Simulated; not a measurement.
# CrBr2: results and run times by method

CrBr2 has 3 atoms, and is taken here as neutral and with spin multiplicity 1. A run at the MP2/def2-TZVP level (141 basis functions) finished in 38 s, on 2 threads of an Intel Xeon Platinum 8259CL (Cascade Lake), building on an earlier run. Every run below took under a minute.

Neighbour distances: Cr–Br 2.24 Å. Single points, run with an electronic-structure code. Settings: def2-TZVP (141 functions); no search from other starts; started from an earlier run. Each run used 2 threads of an Intel Xeon Platinum 8259CL (Cascade Lake).

| Method | Energy (hartree) | Correlation energy (hartree) | HOMO–LUMO gap (eV) | Wall time | Notes |
| --- | --- | --- | --- | --- | --- |
| LDA | −6183.42440 | – | – | 3.6 s |  |
| PBE-D4 | −6191.78886 | – | – | 6.5 s |  |
| B97M-V | −6191.61508 | – | 1.10 | 33 s |  |
| r²SCAN-D4 | −6192.72403 | – | 0.58 | 16 s |  |
| HF | −6188.13983 | – | 12.15 | 9.5 s |  |
| B3LYP-D4 | −6192.87167 | – | 2.91 | 9.0 s |  |
| HSE06-D4 | −6191.96927 | – | 2.72 | 9.5 s |  |
| PBE0-D4 | −6191.96788 | – | 3.53 | 9.5 s |  |
| PBE-QIDH | −6191.18562 | – | – | 17 s | 23 frozen orbitals |
| MP2 | −6189.04796 | −0.90813 | – | 38 s | 23 frozen orbitals |

No ratio to PBE-D4 is drawn for the higher levels, because of a start from an earlier run.

The MP2 run was launched with `dft run in.yaml --threads 2 --pin off --events-out ev --progress --plain --max-ram 4352MiB`.

Times are wall-clock times, each measured once on a host shared with other jobs, which makes it rough. The times of the program are those of a development build of December 2026. The results hold for the settings shown, and need not be converged.
